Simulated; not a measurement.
# The cost of calculations on GdScF6

The system is a crystal of composition GdScF6. A run at the r²SCAN level (8 atoms, 6×6×6 k mesh) took 40 s, on 1 thread of an AMD EPYC 7R43 (Zen 3). Every run below took under a minute.

Cell: 8 atoms, space group Fm-3m, edges of 6.037 Å, angles of 60°, 19.45 Å³ per atom. Single points with forces, stress and populations, run with an electronic-structure code. Settings: spin-polarised. Each one ran with 1 thread of an AMD EPYC 7R43 (Zen 3).

| Method | Basis | k mesh | Gap (eV) | Pressure (GPa) | Largest force (eV/Å) | Net moment (μB) | Wall time |
| --- | --- | --- | --- | --- | --- | --- | --- |
| PBE | PAW, 420 eV | 4×4×4 | 4.62 | 0.0 | 0.001 | 7.00 | 11 s |
| r²SCAN | PAW, 500 eV | 6×6×6 | 6.40 | −1.7 | 0.068 | 7.00 | 40 s |

No ratio is drawn from the two times, since the runs differ in settings.

The r²SCAN run was launched with `dft run input.yaml --threads 1 --pin off --max-ram 2560MiB --backend cpu --events-out ev --progress --plain --runs-dir out`.

Each time is the wall time of a single run on a shared host, where other jobs can slow it. The times of the program are those of a development build of December 2026. With spin, its times can include a search for a lower state. Gaps are read on the k mesh, which can miss the band edges. Some runs may not have reached the lowest state. Results belong to these settings; their convergence is not shown here.
